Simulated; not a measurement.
# AlBSiH5O at 6 levels of theory: results, times and hardware

AlBSiH5O has 9 atoms, and is taken here with a charge of +1 and with spin multiplicity 1. A run at the CCSD(T)/def2-TZVPP level (216 basis functions) finished in 29 s, on 2 threads of an Intel Xeon 6975P-C (Granite Rapids). Every run below took under a minute.

Neighbour distances include: Si–O 1.76 Å, Al–O 1.74 Å, Al–B 2.24 Å, B–O 1.58 Å. Single points, run with an electronic-structure code. Settings: def2-TZVPP (216 functions). Each one ran with 2 threads of an Intel Xeon 6975P-C (Granite Rapids).

| Method | Energy (hartree) | Correlation energy (hartree) | HOMO–LUMO gap (eV) | Wall time | Notes |
| --- | --- | --- | --- | --- | --- |
| PBE-D4 | −634.38174 | – | – | 1.6 s |  |
| r²SCAN-D4 | −634.68181 | – | – | 3.4 s |  |
| B3LYP-D4 | −634.86193 | – | – | 2.0 s |  |
| PBE0-D4 | −634.44012 | – | 4.43 | 2.4 s |  |
| ωB97M-V | −634.72177 | – | – | 6.5 s |  |
| CCSD(T) | −633.71774 | −0.58119 | – | 29 s | 12 frozen orbitals |

On like hardware and at like settings, r²SCAN-D4 took about 2.0 times as long as PBE-D4, ωB97M-V about 3.9 times and CCSD(T) about 18 times.

The CCSD(T) run was launched with `dft run in.yaml --threads 2 --pin off --events-out ev --progress --plain --max-ram 4352MiB`.

Each time is the wall time of a single run on a host shared with other jobs, which makes it rough. The program was a development build of December 2026, and later builds may differ in speed. Unless noted, its times include a search for a lower state from other starts. Results belong to these settings; their convergence is not shown here.
